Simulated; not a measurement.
# CH2Si2Sn: results and run times by method

CH2Si2Sn (SMILES C=[Si]=[Si]=[Sn]) has 6 atoms, and is taken here as neutral and with spin multiplicity 1. A run at the r²SCAN-D4/def2-SVP level (86 basis functions) took 3.0 s, on 1 thread of an Arm Neoverse V2.

Neighbour distances: Sn–Si 2.33 Å, Si–Si 2.19 Å, Si–C 1.76 Å, C–H 1.08 Å. Single points, run with an electronic-structure code. Each one ran with 1 thread of an Arm Neoverse V2.

| Method | Basis | Energy (hartree) | Wall time | Notes |
| --- | --- | --- | --- | --- |
| r²SCAN-D4 | def2-SVP (86 functions) | −832.26438 | 3.0 s | no search from other starts; core potential |
| HF | STO-3G (52 functions) | −6572.74911 | 1.9 s |  |

No cost ratio is given, since the runs differ in settings.

The r²SCAN-D4/def2-SVP run was launched with `dft run input.yaml --threads 1 --pin off --max-ram 2610MiB --events-out events.jsonl --progress --plain --runs-dir runs`.

Times are wall-clock times, each measured once on a shared host, where other jobs can slow it. The times of the program are those of a development build of December 2026. Unless noted, its times include a search for a lower state from other starts. The results hold for the settings shown, and need not be converged.
